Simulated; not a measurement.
# C4H5F3O: results and run times by method

C4H5F3O (SMILES FC1CCC(F)(F)O1) has 13 atoms, and is taken here as neutral and with spin multiplicity 1. A run at the CCSD(T)/def2-SVP level (137 basis functions) needed 38 s, on 4 threads of an Arm Neoverse V2.

Neighbour distances: C–F 1.34 to 1.38 Å, C–O 1.38 to 1.39 Å, C–C 1.52 Å, C–H 1.09 Å. Single points, run with an electronic-structure code. Each one ran with 4 threads of an Arm Neoverse V2.

| Method | Basis | Energy (hartree) | Correlation energy (hartree) | HOMO–LUMO gap (eV) | Dipole (D) | Wall time | Notes |
| --- | --- | --- | --- | --- | --- | --- | --- |
| LDA | def2-TZVPP (318 functions) | −526.58850 | – | 8.27 | – | 3.0 s |  |
| BLYP-D4 | def2-TZVPP (318 functions) | −530.34199 | – | 8.09 | – | 3.7 s |  |
| B97M-V | def2-TZVPP (318 functions) | −530.30764 | – | 8.95 | – | 16 s |  |
| r²SCAN-D4 | def2-TZVPP (318 functions) | −530.18903 | – | 9.40 | 3.31 | 8.5 s | also forces |
| HSE06-D4 | def2-TZVPP (318 functions) | −529.87251 | – | 10.02 | – | 8.0 s |  |
| PBE0-D4 | def2-TZVPP (318 functions) | −529.89703 | – | 10.80 | – | 7.0 s |  |
| ωB97X-V | def2-TZVPP (318 functions) | −530.27245 | – | 15.18 | – | 16 s |  |
| B2PLYP | def2-TZVPP (318 functions) | −530.08593 | – | – | – | 19 s | 8 frozen orbitals |
| MP2 | def2-TZVPP (318 functions) | −529.43438 | −1.62732 | – | – | 12 s | 8 frozen orbitals |
| RPA@PBE | def2-TZVPP (318 functions) | −530.21478 | −2.50281 | – | – | 12 s | 8 frozen orbitals |
| CCSD(T) | def2-SVP (137 functions) | −528.51022 | −1.34151 | – | – | 38 s | 8 frozen orbitals |

At the same numerical settings on the same kind of machine, B2PLYP/def2-TZVPP took about 6.1 times as long as LDA/def2-TZVPP, MP2/def2-TZVPP about 3.8 times and RPA@PBE/def2-TZVPP about 4.0 times. No ratio to LDA/def2-TZVPP is drawn for r²SCAN-D4/def2-TZVPP or CCSD(T)/def2-SVP, since the runs differ in settings.

The CCSD(T)/def2-SVP run was launched with `dft run in.yaml --threads 4 --pin off --events-out ev --progress --plain --max-ram 11315MiB`.

Times are wall-clock times, each measured once on a host shared with other jobs, which makes it rough. The times of the program are those of a development build of December 2026. Unless noted, its times include a search for a lower state from other starts. Results belong to these settings; their convergence is not shown here.
